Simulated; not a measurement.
# What PBE and CCSD(T) cost for CH5SSi

CH5SSi has 8 atoms, and is taken here with a charge of +1 and with spin multiplicity 1. A run at the CCSD(T)/def2-TZVPP level (185 basis functions) finished in 35 s, on 2 threads of an Arm Neoverse V1.

Neighbour distances: Si–C 1.63 Å, S–H 1.35 to 1.37 Å, Si–H 1.48 Å, C–H 1.08 Å. No bond of normal length joins CH2Si and H3S, which come within 2.62 Å. Single points, run with an electronic-structure code. Settings: def2-TZVPP (185 functions). Each run used 2 threads of an Arm Neoverse V1.

| Method | Energy (hartree) | Correlation energy (hartree) | HOMO–LUMO gap (eV) | Wall time | Notes |
| --- | --- | --- | --- | --- | --- |
| PBE-D4 | −728.00845 | – | – | 1.9 s |  |
| r²SCAN-D4 | −728.29570 | – | – | 3.6 s |  |
| B3LYP-D4 | −728.42867 | – | – | 2.4 s |  |
| PBE0-D4 | −728.06163 | – | 4.09 | 2.6 s |  |
| ωB97M-V | −728.29614 | – | – | 9.0 s |  |
| CCSD(T) | −727.37233 | −0.55332 | – | 35 s | 11 frozen orbitals |

On like hardware and at like settings, r²SCAN-D4 took about 2.0 times as long as PBE-D4, ωB97M-V about 4.9 times and CCSD(T) about 19 times.

The CCSD(T) run was launched with `dft run in.yaml --threads 2 --pin off --events-out ev --progress --plain --max-ram 4352MiB`.

Times are wall-clock times, each measured once on a shared host, where other jobs can slow it. The times of the program are those of a development build of December 2026. Unless noted, its times include a search for a lower state from other starts. Results belong to these settings; their convergence is not shown here.
